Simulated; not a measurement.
# How long does PBE0 take for C10H15N5?

C10H15N5 has 30 atoms, and is taken here with a charge of +1 and with spin multiplicity 2. A run at the PBE0-D4/def2-SVP level (285 basis functions) took 30 s, on 4 threads of an AMD EPYC 7R43 (Zen 3).

Neighbour distances: C–N 1.18 to 1.47 Å, C–C 1.37 to 1.53 Å, C–H 1.09 to 1.11 Å. No bond of normal length joins C8H15N2 and C2N3, which come within 2.26 Å. Single points, computed with an electronic-structure code. Settings: def2-SVP (285 functions); unrestricted; no search from other starts. Hardware for each run: 4 threads of an AMD EPYC 7R43 (Zen 3).
- PBE-D4 (started from an earlier run): 15 s; energy −662.25581 hartree
- PBE0-D4: 30 s; energy −662.29135 hartree

No ratio is drawn from the two times, since the runs differ in settings.

The PBE0-D4 run was launched with `dft run in.yaml --threads 4 --pin off --events-out ev --progress --plain --max-ram 6963MiB`.

Each time is the wall time of a single run on a shared host, where other jobs can slow it. The program was a development build of December 2026, and later builds may differ in speed. Results belong to these settings; their convergence is not shown here.
